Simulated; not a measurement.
BGe2H4F at 2 levels of theory: results, times and hardware

BGe2H4F (SMILES [BH2][Ge]([F])=[GeH2]) has 8 atoms, and is taken here as neutral and with spin multiplicity 1. A run at the r²SCAN-D4/def2-SVP level (112 basis functions) took 1.1 s, on 2 threads of an Intel Xeon 6975P-C (Granite Rapids). Every run below took under ten seconds.

Neighbour distances include: Ge–Ge 2.50 Å, Ge–F 1.85 Å, B–Ge 2.13 Å, Ge–H 1.62 to 1.65 Å. Single points, computed with an electronic-structure code. Hardware for each run: 2 threads of an Intel Xeon 6975P-C (Granite Rapids).

Method     Basis                     Energy (hartree)  HOMO–LUMO gap (eV)  Wall time  Notes
r²SCAN-D4  def2-SVP (112 functions)  −4280.35453       2.35                1.1 s      no search from other starts
HF         STO-3G (50 functions)     −4228.10469       –                   0.22 s

No cost ratio is given, since the runs differ in settings.

The r²SCAN-D4/def2-SVP run was launched with:
    dft run input.yaml --threads 2 --pin off --max-ram 4350MiB --events-out events.jsonl --progress --plain --runs-dir runs

Times are wall-clock times, each measured once on a shared host, where other jobs can slow it. The program was a development build of December 2026, and later builds may differ in speed. Unless noted, its times include a search for a lower state from other starts. The results hold for the settings shown, and need not be converged.
